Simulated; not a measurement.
# The cost of calculations on CHBr2

CHBr2 (SMILES Br[CH]Br) has 4 atoms, and is taken here as neutral and with spin multiplicity 4, which need not be its ground state. A run at the CCSD(T)/def2-SVPD level (110 basis functions) finished in 4.2 min, on 1 thread of an Intel Xeon Platinum 8488C (Sapphire Rapids). Every run below took under five minutes.

Neighbour distances: C–Br 1.85 Å, C–H 1.08 Å. Single points, run with an electronic-structure code. Settings: unrestricted. Each one ran with 1 thread of an Intel Xeon Platinum 8488C (Sapphire Rapids).

| Method | Basis | Energy (hartree) | Correlation energy (hartree) | Wall time | Notes |
| --- | --- | --- | --- | --- | --- |
| PBE | def2-SVPD (110 functions) | −5185.29601 | – | 14 s |  |
| SVWN5 | def2-SVPD (110 functions) | −5178.65733 | – | 10 s |  |
| r²SCAN | def2-SVPD (110 functions) | −5186.07409 | – | 30 s |  |
| HF | def2-SVPD (110 functions) | −5182.36710 | – | 38 s |  |
| B3LYP | 6-31G* (87 functions) | −5186.20005 | – | 25 s |  |
| MP2 | def2-SVPD (110 functions) | −5182.94401 | −0.57691 | 44 s | 19 frozen orbitals |
| CCSD(T) | def2-SVPD (110 functions) | −5182.98207 | −0.61497 | 4.2 min | 19 frozen orbitals |

No ratio to PBE/def2-SVPD is drawn for the higher levels, because of different settings or searches for a lower state. MP2/def2-SVPD gives 94 % of the correlation energy of CCSD(T)/def2-SVPD.

The CCSD(T)/def2-SVPD run was launched with `dft run input.yaml --threads 1 --pin off --max-ram 2610MiB --events-out events.jsonl --progress --plain --runs-dir runs`.

Each time is the wall time of a single run on a shared host, where other jobs can slow it. The times of the program are those of a development build of December 2026. Unless noted, its times include a search for a lower state from other starts. The results hold for the settings shown, and need not be converged.
